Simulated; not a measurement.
# The cost of calculations on CH7AlSn

CH7AlSn (SMILES [CH3][SnH2][AlH2]) has 10 atoms, and is taken here as neutral and with spin multiplicity 3, which need not be its ground state. A run at the PBE0/def2-TZVPD level (199 basis functions) needed 12 s, on 2 threads of an Intel Xeon at 2.7 GHz.

Neighbour distances include: Al–Sn 2.67 Å, Sn–C 2.18 Å, Sn–H 1.73 Å, Al–H 1.59 Å. Single point, run with an electronic-structure code. Settings: def2-TZVPD (199 functions); unrestricted; core potential. PBE0 took 12 s on 2 threads of an Intel Xeon at 2.7 GHz. Result: energy −498.75498 hartree.

Another geometry was used too. Neighbour distances include: Al–Sn 2.66 Å, Sn–C 2.17 Å, Sn–H 1.72 to 1.73 Å, Al–H 1.59 Å. Single point, computed with an electronic-structure code. Settings: def2-SVP (93 functions); unrestricted; no search from other starts; core potential. r²SCAN-D4 took 2.5 s on 2 threads of an Intel Xeon at 2.7 GHz. Result: energy −498.80563 hartree.

The PBE0/def2-TZVPD run was launched with `dft run input.yaml --threads 2 --pin off --max-ram 4350MiB --events-out events.jsonl --progress --plain --runs-dir runs`.

Times are wall-clock times, each measured once on a shared host, where other jobs can slow it. The program was a development build of December 2026, and later builds may differ in speed. Unless noted, its times include a search for a lower state from other starts. The results hold for the settings shown, and need not be converged.
